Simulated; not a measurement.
What r²SCAN and CCSD(T) cost for C5H5NO2

C5H5NO2 (SMILES Cc1cnc(C=O)o1) has 13 atoms, and is taken here as neutral and with spin multiplicity 1. A run at the CCSD(T)/def2-SVP level (137 basis functions) took 76 s, on 2 threads of an Intel Xeon at 2.5 GHz (Skylake/Cascade Lake). Every run below took under five minutes.

Neighbour distances: C–O 1.20 to 1.35 Å, C–N 1.30 to 1.37 Å, C–C 1.37 to 1.48 Å, C–H 1.09 to 1.12 Å. Single points, run with an electronic-structure code. Each run used 2 threads of an Intel Xeon at 2.5 GHz (Skylake/Cascade Lake).

Method   Basis                       Energy (hartree)  Correlation energy (hartree)  Wall time  Notes
MP2      def2-TZVPP (318 functions)  −398.00223        −1.44729                      34 s       8 frozen orbitals
CCSD(T)  def2-SVP (137 functions)    −397.35240        −1.25615                      76 s       8 frozen orbitals

No cost ratio is given, since the runs differ in settings.

Another geometry was used too. Neighbour distances: C–O 1.20 to 1.35 Å, C–N 1.31 to 1.35 Å, C–C 1.38 to 1.48 Å, C–H 1.07 to 1.10 Å. Single point, run with an electronic-structure code. Settings: def2-SVP (137 functions); no search from other starts. r²SCAN-D4 took 4.8 s on 2 threads of an Intel Xeon at 2.5 GHz (Skylake/Cascade Lake). Result: energy −398.20905 hartree, HOMO–LUMO gap 3.47 eV.

The CCSD(T)/def2-SVP run was launched with:
    dft run input.yaml --threads 2 --pin off --max-ram 5220MiB --events-out events.jsonl --progress --plain --runs-dir runs

Times are wall-clock times, each measured once on a host shared with other jobs, which makes it rough. The program was a development build of December 2026, and later builds may differ in speed. Unless noted, its times include a search for a lower state from other starts. The results hold for the settings shown, and need not be converged.
